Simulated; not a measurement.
# Al32P32O at 2 levels of theory: results, times and hardware

The system is a supercell of composition Al32P32O with a charge of −1 per cell. A run at the HSE06 level (65 atoms, 1×1×1 shifted k mesh) finished in 21 s, on one NVIDIA GB200 GPU and 8 threads of an Arm Neoverse V2. Every run below took under a minute.

Cell: 65 atoms, edges of 10.940 Å, angles of 90°, 20.14 Å³ per atom. Single point with forces, populations and analysis of states, computed with an electronic-structure code. Settings: plane waves to 420 eV with PAW; a 1×1×1 shifted k mesh; spin-polarised; symmetry off. HSE06 took 21 s on one NVIDIA GB200 GPU and 8 threads of an Arm Neoverse V2. Result: gap 0.25 eV, largest force 0.509 eV/Å, net moment 1.00 μB.

At one k point in this cell, the results of HSE06 may be off. The forces show that the atoms are well away from equilibrium.

Starting cell: 65 atoms, edges of 10.940 Å, angles of 90°, 20.14 Å³ per atom. Its atoms' positions may differ from those above. Relaxation of the atoms, run with an electronic-structure code. Further output: populations. Settings: plane waves to 420 eV with PAW; a 1×1×1 shifted k mesh; spin-polarised; symmetry off. PBEsol took 7.2 s on one NVIDIA GB200 GPU and 8 threads of an Arm Neoverse V2. Result: gap 0.03 eV, net moment 0.99 μB.

The HSE06 run was launched with `dft run in.yaml --threads 8 --pin off --max-ram 118750MiB --runs-dir r --events-out ev --progress --plain --backend cuda --devices 0, --max-vram 170GiB`.

Times are wall-clock times, each measured once on a host shared with other jobs, which makes it rough. Other jobs may have used the GPU too. The program was a development build of December 2026, and later builds may differ in speed. With spin, its times can include a search for a lower state. Gaps lie between the cell's highest filled and lowest empty level on the k mesh. Results belong to these settings; their convergence is not shown here.
